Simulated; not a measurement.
# How long does CCSD(T) take for HfSi2?

HfSi2 has 3 atoms, and is taken here as neutral and with spin multiplicity 1. A run at the CCSD(T)/def2-TZVPD level (129 basis functions) needed 6.0 s, on 4 threads of an Arm Neoverse V2, building on an earlier run. Every run below took under ten seconds.

Neighbour distances: Hf–Si 2.47 Å, Si–Si 2.40 Å. Single points, run with an electronic-structure code. Settings: no search from other starts; core potential; started from an earlier run. Each one ran with 4 threads of an Arm Neoverse V2.

| Method | Basis | Energy (hartree) | Correlation energy (hartree) | HOMO–LUMO gap (eV) | Wall time | Notes |
| --- | --- | --- | --- | --- | --- | --- |
| LDA | def2-TZVP (114 functions) | −624.46290 | – | – | 0.45 s |  |
| PBE-D4 | def2-TZVP (114 functions) | −626.60886 | – | 0.08 | 0.80 s |  |
| r²SCAN-D4 | def2-TZVP (114 functions) | −626.82362 | – | 0.39 | 1.8 s |  |
| B3LYP-D4 | def2-TZVP (114 functions) | −626.91751 | – | 1.35 | 1.1 s |  |
| r²SCAN0-D4 | def2-TZVP (114 functions) | −626.76395 | – | 1.93 | 2.2 s |  |
| ωB97X-V | def2-TZVP (114 functions) | −626.70281 | – | 5.44 | 9.0 s |  |
| B2PLYP | def2-TZVP (114 functions) | −626.51069 | – | – | 4.2 s | 10 frozen orbitals; also forces |
| MP2 | def2-TZVP (114 functions) | −625.67555 | −0.51381 | – | 0.80 s | 10 frozen orbitals |
| RPA@PBE | def2-TZVP (114 functions) | −625.91047 | −0.79100 | – | 3.3 s | 10 frozen orbitals |
| CCSD(T) | def2-TZVPD (129 functions) | −625.71181 | −0.54919 | – | 6.0 s | 10 frozen orbitals |

No ratio to PBE-D4/def2-TZVP is drawn for the higher levels, because of different settings or a start from an earlier run.

The CCSD(T)/def2-TZVPD run was launched with `dft run in.yaml --threads 4 --pin off --events-out ev --progress --plain --max-ram 3916MiB`.

Each time is the wall time of a single run on a shared host, where other jobs can slow it. The times of the program are those of a development build of December 2026. Results belong to these settings; their convergence is not shown here.
